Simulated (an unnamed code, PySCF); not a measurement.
# How long does CCSD(T) take for CH11NSi3?

CH11NSi3 (SMILES C[SiH2]N[SiH2][SiH3]) has 16 atoms, and is taken here as neutral and with spin multiplicity 1. A run at the CCSD(T)/def2-SVP level (137 basis functions) needed 51 s in the unnamed code, on 2 threads of an AMD EPYC (Zen 3).

Neighbour distances include: Si–Si 2.35 Å, Si–N 1.75 Å, Si–C 1.88 Å, Si–H 1.49 to 1.50 Å. Single points, computed with the unnamed code. Each run used 2 threads of an AMD EPYC (Zen 3).
- MP2 (def2-TZVPP, 342 functions; 17 frozen orbitals): 45 s; energy −966.42193 hartree, correlation energy −0.77291 hartree
- CCSD(T) (def2-SVP, 137 functions; 17 frozen orbitals): 51 s; energy −965.94710 hartree, correlation energy −0.72213 hartree

No ratio is drawn from the two times, since the runs differ in settings.

Another geometry was used too. Neighbour distances include: Si–Si 2.31 Å, Si–N 1.73 to 1.74 Å, Si–C 1.89 Å, Si–H 1.47 to 1.48 Å. NMR calculation with field gradients, run with PySCF 2.14.0 (with in-house routines). Settings: pcSseg-1 (161 functions); density fitting; PBE0. Result: mean C shielding 192.7 ppm, mean H shielding 28.92 ppm, HOMO–LUMO gap 6.71 eV.

Another geometry was used too. Neighbour distances include: Si–Si 2.30 Å, Si–N 1.73 to 1.74 Å, Si–C 1.89 Å, Si–H 1.47 to 1.48 Å. Single point, run with the unnamed code. Settings: def2-SVP (137 functions); no search from other starts. r²SCAN-D4 took 2.9 s on 2 threads of an Intel Xeon at 2.7 GHz. Result: energy −967.50506 hartree, HOMO–LUMO gap 5.20 eV.

The CCSD(T)/def2-SVP run was launched with `dft run input.yaml --threads 2 --pin off --max-ram 4350MiB --events-out events.jsonl --progress --plain --runs-dir runs`.

Each time is the wall time of a single run on a shared host, where other jobs can slow it. The unnamed code was a development build of December 2026, and later builds may differ in speed. Unless noted, its times include a search for a lower state from other starts. Results belong to these settings; their convergence is not shown here.
